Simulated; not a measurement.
# Timings for Cu18N2: PBE, r²SCAN and more

The system is a slab of composition Cu18N2. A relaxation of the atoms at the r²SCAN level (20 atoms, 12×12×1 k mesh) took 8.9 min, on 8 threads of an Arm Neoverse V2. Every run below took under ten minutes.

Starting cell: 20 atoms, edges of 3.615, 3.615 and 29.460 Å, angles of 90°. Relaxations of the atoms, computed with an electronic-structure code. Further output: fields on a grid. Settings: a 12×12×1 k mesh; no spin polarisation.
- PBE (plane waves to 420 eV with PAW): 2.1 min on 8 threads of an Intel Xeon 6975P-C (Granite Rapids); no gap
- PBEsol (plane waves to 420 eV with PAW): 2.6 min on 8 threads of an Intel Xeon 6975P-C (Granite Rapids); no gap
- r²SCAN (plane waves to 500 eV with PAW): 8.9 min on 8 threads of an Arm Neoverse V2; no gap

No ratio to PBE is drawn for r²SCAN, since the runs differ in hardware and settings.

The r²SCAN run was launched with `dft run input.yaml --threads 8 --pin off --max-ram 20480MiB --backend cpu --events-out ev --progress --plain --runs-dir out`.

Each time is the wall time of a single run on a shared host, where other jobs can slow it. The times of the program are those of a development build of December 2026. The results hold for the settings shown, and need not be converged.
